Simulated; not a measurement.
# How long does PBE0 take for Ga2P2?

Ga2P2 has 4 atoms, and is taken here with a charge of −1 and with spin multiplicity 2. A run at the PBE0-D4/def2-TZVPD level (194 basis functions) needed 5.5 s, on 4 threads of an Arm Neoverse V2.

Neighbour distances: Ga–P 2.55 Å, P–P 2.08 Å. Single points, computed with an electronic-structure code. Settings: def2-TZVPD (194 functions); unrestricted; no search from other starts. Each run used 4 threads of an Arm Neoverse V2.

| Method | Energy (hartree) | Wall time | Notes |
| --- | --- | --- | --- |
| PBE-D4 | −4531.65671 | 3.6 s | started from an earlier run |
| r²SCAN-D4 | −4532.45990 | 8.5 s | started from an earlier run |
| PBE0-D4 | −4531.77584 | 5.5 s |  |

No ratio to PBE-D4 is drawn for r²SCAN-D4 or PBE0-D4, because of different settings or a start from an earlier run. The highest filled level lies above zero in at least one run, where the extra charge is then held only by the finite basis.

The PBE0-D4 run was launched with `dft run in.yaml --threads 4 --pin off --events-out ev --progress --plain --max-ram 4787MiB`.

Times are wall-clock times, each measured once on a host shared with other jobs, which makes it rough. The program was a development build of December 2026, and later builds may differ in speed. The results hold for the settings shown, and need not be converged.
